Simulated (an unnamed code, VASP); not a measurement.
# Ti24HO48 at 2 levels of theory: results, times and hardware

The system is a supercell of composition Ti24HO48 with a charge of −1 per cell. A run at the HSE06 level (73 atoms, 1×1×1 shifted k mesh) took 23 s in the unnamed code, on one NVIDIA GB200 GPU and 8 threads of an Arm Neoverse V2.

Cell: 73 atoms, edges of 9.183, 9.183 and 8.817 Å, angles of 90°, 10.18 Å³ per atom. Single point with forces, populations and analysis of states, computed with the unnamed code. Settings: plane waves to 420 eV with PAW; a 1×1×1 shifted k mesh; no spin polarisation; symmetry off. HSE06 took 23 s on one NVIDIA GB200 GPU and 8 threads of an Arm Neoverse V2. Result: gap 0.33 eV, largest force 0.827 eV/Å.

At one k point in this cell, the results of HSE06 may be off. The forces show that the atoms are well away from equilibrium.

The cell is the same as above. Single point with forces and stress, computed with VASP 6.6.1. Settings: plane waves to 520 eV with PAW (H, O, Ti_sv); a 1×1×1 shifted k mesh; no spin polarisation; symmetry off. PBEsol result: largest force 0.165 eV/Å.

The HSE06 run was launched with `dft run in.yaml --threads 8 --pin off --max-ram 118750MiB --runs-dir r --events-out ev --progress --plain --backend cuda --devices 0, --max-vram 170GiB`.

Times are wall-clock times, each measured once on a shared host, where other jobs can slow it. Other jobs may have used the GPU too. The times of the unnamed code are those of a development build of December 2026. Gaps lie between the cell's highest filled and lowest empty level on the k mesh. The 1×1×1 mesh is coarse, and a denser one would cost more. The results hold for the settings shown, and need not be converged.
